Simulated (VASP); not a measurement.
# What PBEsol and HSE06 cost for Ca3Mg13O16

The system is a periodic cell of composition Ca3Mg13O16. A run at the HSE06 level (64 atoms, 1×1×1 k mesh) finished in 36 min in VASP, with 1 MPI rank on an Intel Xeon (Emerald Rapids).

Cell: 64 atoms, space group P1, edges of 8.680 Å, angles of 90°, 10.22 Å³ per atom. Single points with forces and stress, computed with VASP 6.6.1. Settings: no spin polarisation.

| Method | Basis | k mesh | Gap (eV) | Pressure (GPa) | Largest force (eV/Å) | Wall time | Hardware | Notes |
| --- | --- | --- | --- | --- | --- | --- | --- | --- |
| PBEsol | PAW (Ca_sv, Mg, O), 600 eV | 1×1×1 shifted | 6.25 | −0.3 | 0.082 | 5.5 min | 1 MPI rank, AMD EPYC (Zen 5) |  |
| HSE06 | PAW (Ca_sv, Mg, O), 520 eV | 1×1×1 | 5.95 | −0.2 | 0.190 | 36 min | 1 MPI rank, Intel Xeon (Emerald Rapids) | PRECFOCK = Fast |

No cost ratio is given, since the runs differ in hardware and settings. The time of HSE06 includes a first step with PBE, which took 6.6 min.

Each step of the HSE06 run was launched with `mpirun -np 1 vasp_gam > vasp.out`.

Times are wall-clock times, each measured once on a host shared with other jobs, which makes it rough. Gaps are read on the k mesh, which can miss the band edges. The 1×1×1 mesh is coarse, and a denser one would cost more. Results belong to these settings; their convergence is not shown here.
